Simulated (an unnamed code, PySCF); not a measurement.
# What PBE cost for BSi2NH8

BSi2NH8 (SMILES N[SiH2]B[SiH3]) has 12 atoms, and is taken here as neutral and with spin multiplicity 1.

Neighbour distances include: Si–N 1.74 Å, B–Si 2.01 Å, Si–H 1.50 to 1.51 Å, N–H 1.01 Å. NMR calculations, run with PySCF 2.14.0 (with in-house routines). Settings: pcSseg-2 (270 functions); density fitting. Each one ran with 1 thread of an Arm Neoverse V1.

| Method | Mean H shielding (ppm) | HOMO–LUMO gap (eV) | Wall time |
| --- | --- | --- | --- |
| BP86 | 26.54 | 2.34 | 52 s |
| PBE | 26.44 | 2.28 | 46 s |
| B3LYP | 26.87 | 4.19 | 54 s |
| PBE0 | 26.61 | 4.56 | 42 s |
| mPW1PW91 | 26.70 | 4.60 | 39 s |

With matching settings and hardware, PBE0 took about 0.90 times as long as PBE. A ratio under one can come from fewer iterations or a quieter host.

Neighbour distances include: Si–N 1.74 Å, B–Si 2.01 Å, Si–H 1.50 to 1.51 Å, N–H 1.01 Å. Single points, run with the unnamed code. Each one ran with 2 threads of an Intel Xeon at 2.7 GHz.

| Method | Basis | Energy (hartree) | Correlation energy (hartree) | Notes |
| --- | --- | --- | --- | --- |
| MP2 | def2-TZVPP (258 functions) | −662.26065 | −0.56667 | 12 frozen orbitals |
| CCSD(T) | def2-SVP (104 functions) | −661.92662 | −0.53663 | 12 frozen orbitals |

Another geometry was used too. Neighbour distances include: Si–N 1.73 Å, B–Si 1.96 Å, Si–H 1.47 to 1.49 Å, N–H 1.01 Å. Single point, computed with the unnamed code. Settings: def2-SVP (104 functions); no search from other starts. r²SCAN-D4 result: energy −663.00876 hartree.

The MP2/def2-TZVPP run was launched with `dft run input.yaml --threads 2 --pin off --max-ram 4350MiB --events-out events.jsonl --progress --plain --runs-dir runs`.

Each time is the wall time of a single run on a shared host, where other jobs can slow it. The results hold for the settings shown, and need not be converged.
